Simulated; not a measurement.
# CHNSi at 14 levels of theory: results, times and hardware

CHNSi has 4 atoms, and is taken here as neutral and with spin multiplicity 3, which need not be its ground state. A run at the CCSD(T)/def2-QZVPP level (214 basis functions) needed 39 s, on 4 threads of an Intel Xeon 6975P-C (Granite Rapids).

Neighbour distances: Si–N 1.68 Å, C–N 1.21 Å, C–H 1.08 Å. Single points, run with an electronic-structure code.

| Method | Basis | Energy (hartree) | Correlation energy (hartree) | Wall time | Hardware | Notes |
| --- | --- | --- | --- | --- | --- | --- |
| LDA | cc-pVDZ (51 functions) | −380.88392 | – | 1.8 s | 1 thread, Intel Xeon at 2.5 GHz | unrestricted |
| PBE | cc-pVDZ (51 functions) | −382.59078 | – | 3.8 s | 1 thread, Intel Xeon at 2.5 GHz | unrestricted |
| B97M-V | cc-pVDZ (51 functions) | −382.76583 | – | 9.5 s | 1 thread, Intel Xeon at 2.5 GHz | unrestricted |
| r²SCAN | cc-pVDZ (51 functions) | −382.76953 | – | 6.5 s | 1 thread, Intel Xeon at 2.5 GHz | unrestricted |
| HF | cc-pVDZ (51 functions) | −381.74677 | – | 3.7 s | 1 thread, Intel Xeon at 2.5 GHz | unrestricted |
| B3LYP | cc-pVDZ (51 functions) | −382.86388 | – | 4.5 s | 1 thread, Intel Xeon at 2.5 GHz | unrestricted |
| PBE0 | cc-pVDZ (51 functions) | −382.61172 | – | 4.7 s | 1 thread, Intel Xeon at 2.5 GHz | unrestricted |
| ωB97M-V | cc-pVDZ (51 functions) | −382.78904 | – | 13 s | 1 thread, Intel Xeon at 2.5 GHz | unrestricted |
| B2PLYP | cc-pVDZ (51 functions) | −382.62443 | – | 6.5 s | 1 thread, Intel Xeon at 2.5 GHz | 7 frozen orbitals; unrestricted |
| MP2 | cc-pVDZ (51 functions) | −382.06596 | −0.31919 | 6.0 s | 1 thread, Intel Xeon at 2.5 GHz | 7 frozen orbitals; unrestricted |
| RPA@PBE | cc-pVDZ (51 functions) | −382.27394 | −0.56584 | 4.4 s | 1 thread, Intel Xeon at 2.5 GHz | 7 frozen orbitals; unrestricted |
| SC-NEVPT2(4,7) | STO-3G (20 functions) | −377.32394 | – | 9.5 s | 1 thread, Intel Xeon at 2.5 GHz | frozen core; restricted open-shell; also forces |
| CCSD(T) | cc-pVDZ (51 functions) | −382.12198 | −0.37521 | 18 s | 1 thread, Intel Xeon at 2.5 GHz | 7 frozen orbitals; unrestricted |
| CCSD(T) | cc-pVTZ (108 functions) | −382.23995 | −0.45324 | 25 s | 1 × NVIDIA H100 + 2 threads, AMD EPYC 7R13 (Zen 3) | 7 frozen orbitals; unrestricted; also forces |
| CCSD(T) | def2-QZVPP (214 functions) | −382.27632 | −0.47755 | 39 s | 4 threads, Intel Xeon 6975P-C (Granite Rapids) | 7 frozen orbitals; unrestricted |
| CCSDT(Q) | cc-pVDZ (51 functions) | −382.12579 | −0.37902 | 4.6 min | 1 thread, Intel Xeon at 2.5 GHz | 7 frozen orbitals; unrestricted |

No ratio to PBE/cc-pVDZ is drawn for the higher levels, because of different hardware or settings or searches for a lower state. ⟨S²⟩ of the unrestricted determinant reaches 2.27, against 2.00 for a pure spin state. CCSDT(Q)/cc-pVDZ lies 3.81 millihartree below CCSD(T)/cc-pVDZ. The T1 diagnostic reaches 0.047, so coupled cluster is less dependable here than usual. A busy host probably lengthened several of these runs.

The CCSD(T)/def2-QZVPP run was launched with `dft run in.yaml --threads 4 --pin off --events-out ev --progress --plain --max-ram 9574MiB`.

Each time is the wall time of a single run on a host shared with other jobs, which makes it rough. Other jobs may have used the GPU too. The program was a development build of December 2026, and later builds may differ in speed. Unless noted, its times include a search for a lower state from other starts. Results belong to these settings; their convergence is not shown here.
